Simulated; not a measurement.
How long does r²SCAN take for CH7GaMgSi?

CH7GaMgSi has 11 atoms, and is taken here as neutral and with spin multiplicity 1. A run at the r²SCAN-D4/def2-SVP level (117 basis functions) needed 2.9 s, on 2 threads of an Arm Neoverse V1. Every run below took under ten seconds.

Neighbour distances include: Mg–Ga 3.18 Å, Mg–Si 2.71 Å, Si–C 1.93 Å, Si–H 1.53 Å. No bond of normal length joins CH6GaMgSi and H, which come within 2.23 Å. Single points, run with an electronic-structure code. Each one ran with 2 threads of an Arm Neoverse V1.

Method     Basis                     Energy (hartree)  Wall time  Notes
r²SCAN-D4  def2-SVP (117 functions)  −2456.08903       2.9 s      no search from other starts
HF         STO-3G (48 functions)     −2424.76706       1.1 s

No ratio is drawn from the two times, since the runs differ in settings.

The r²SCAN-D4/def2-SVP run was launched with:
    dft run input.yaml --threads 2 --pin off --max-ram 4350MiB --events-out events.jsonl --progress --plain --runs-dir runs

Times are wall-clock times, each measured once on a host shared with other jobs, which makes it rough. The program was a development build of December 2026, and later builds may differ in speed. Unless noted, its times include a search for a lower state from other starts. The results hold for the settings shown, and need not be converged.
